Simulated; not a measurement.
YbNiAl at 3 levels of theory: results, times and hardware

The system is a crystal of composition YbNiAl. A relaxation of cell and atoms at the r²SCAN level (9 atoms, 6×6×10 k mesh) took 7.4 min, on 4 threads of an Arm Neoverse V2. Every run below took under ten minutes.

Starting cell: 9 atoms, space group P-62m, edges of 6.743, 6.743 and 4.121 Å, angles of 90°, 90° and 120°, 18.03 Å³ per atom. Relaxations of cell and atoms, run with an electronic-structure code. Settings: a 6×6×10 k mesh; no spin polarisation. Each run used 4 threads of an Arm Neoverse V2.

Method  Basis        Relaxed volume (Å³/atom)  Gap (eV)  Wall time  Notes
PBE     PAW, 420 eV  17.97                     none      3.0 min    also fields on a grid
PBEsol  PAW, 420 eV  17.14                     none      3.4 min    also fields on a grid
r²SCAN  PAW, 500 eV  17.51                     none      7.4 min

No ratio to PBE is drawn for r²SCAN, since the runs differ in settings.

The r²SCAN run was launched with:
    dft run input.yaml --threads 4 --pin off --max-ram 10240MiB --backend cpu --events-out ev --progress --plain --runs-dir out

Each time is the wall time of a single run on a host shared with other jobs, which makes it rough. The times of the program are those of a development build of December 2026. Results belong to these settings; their convergence is not shown here.
